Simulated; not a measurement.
The cost of calculations on C5H8InP

C5H8InP has 15 atoms, and is taken here with a charge of +1 and with spin multiplicity 2. A run at the CCSD(T)/def2-SVP level (154 basis functions) needed 79 s, on 4 threads of an Intel Xeon 6975P-C (Granite Rapids), building on an earlier run.

Neighbour distances include: In–P 2.80 Å, C–P 1.72 Å, C–C 1.39 to 1.40 Å, In–H 1.74 Å. Single points, run with an electronic-structure code. Settings: unrestricted; no search from other starts; core potential. Each one ran with 4 threads of an Intel Xeon 6975P-C (Granite Rapids).

Method   Basis                      Energy (hartree)  Correlation energy (hartree)  Wall time  Notes
PBE-D4   def2-TZVP (290 functions)  −726.14387        –                             4.4 s      started from an earlier run
PBE0-D4  def2-TZVP (290 functions)  −726.17882        –                             14 s
B2PLYP   def2-TZVP (290 functions)  −726.00461        –                             15 s       14 frozen orbitals; started from an earlier run
CCSD(T)  def2-SVP (154 functions)   −724.27336        −0.94894                      79 s       14 frozen orbitals; started from an earlier run

No ratio to PBE-D4/def2-TZVP is drawn for PBE0-D4/def2-TZVP, B2PLYP/def2-TZVP or CCSD(T)/def2-SVP, because of different settings or a start from an earlier run. ⟨S²⟩ of the unrestricted determinant reaches 0.94, against 0.75 for a pure spin state. The T1 diagnostic reaches 0.058, so coupled cluster is less dependable here than usual.

The CCSD(T)/def2-SVP run was launched with:
    dft run in.yaml --threads 4 --pin off --events-out ev --progress --plain --max-ram 8704MiB

Each time is the wall time of a single run on a shared host, where other jobs can slow it. The times of the program are those of a development build of December 2026. The results hold for the settings shown, and need not be converged.
